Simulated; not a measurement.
# C3H7BOS: results and run times by method

C3H7BOS (SMILES BC1COC1S) has 13 atoms, and is taken here as neutral and with spin multiplicity 1. A run at the CCSD(T)/def2-SVP level (123 basis functions) needed 12 s, on 2 threads of an Intel Xeon Platinum 8375C (Ice Lake).

Neighbour distances include: C–S 1.82 Å, C–O 1.44 to 1.45 Å, C–C 1.55 Å, B–C 1.55 Å. Single points, run with an electronic-structure code. Hardware for each run: 2 threads of an Intel Xeon Platinum 8375C (Ice Lake).

| Method | Basis | Energy (hartree) | Correlation energy (hartree) | Wall time | Notes |
| --- | --- | --- | --- | --- | --- |
| MP2 | def2-TZVPP (295 functions) | −615.78967 | −1.01046 | 7.5 s | 10 frozen orbitals |
| CCSD(T) | def2-SVP (123 functions) | −615.29062 | −0.89806 | 12 s | 10 frozen orbitals |

No ratio is drawn from the two times, since the runs differ in settings.

Another geometry was used too. Neighbour distances include: C–S 1.83 Å, C–O 1.41 to 1.43 Å, C–C 1.54 Å, B–C 1.57 Å. Single point, run with an electronic-structure code. Settings: def2-SVP (123 functions); no search from other starts. r²SCAN-D4 took 2.1 s on 2 threads of an Intel Xeon Platinum 8375C (Ice Lake). Result: energy −616.27632 hartree, HOMO–LUMO gap 3.40 eV.

The CCSD(T)/def2-SVP run was launched with `dft run input.yaml --threads 2 --pin off --max-ram 5220MiB --events-out events.jsonl --progress --plain --runs-dir runs`.

Times are wall-clock times, each measured once on a shared host, where other jobs can slow it. The program was a development build of December 2026, and later builds may differ in speed. Unless noted, its times include a search for a lower state from other starts. Results belong to these settings; their convergence is not shown here.
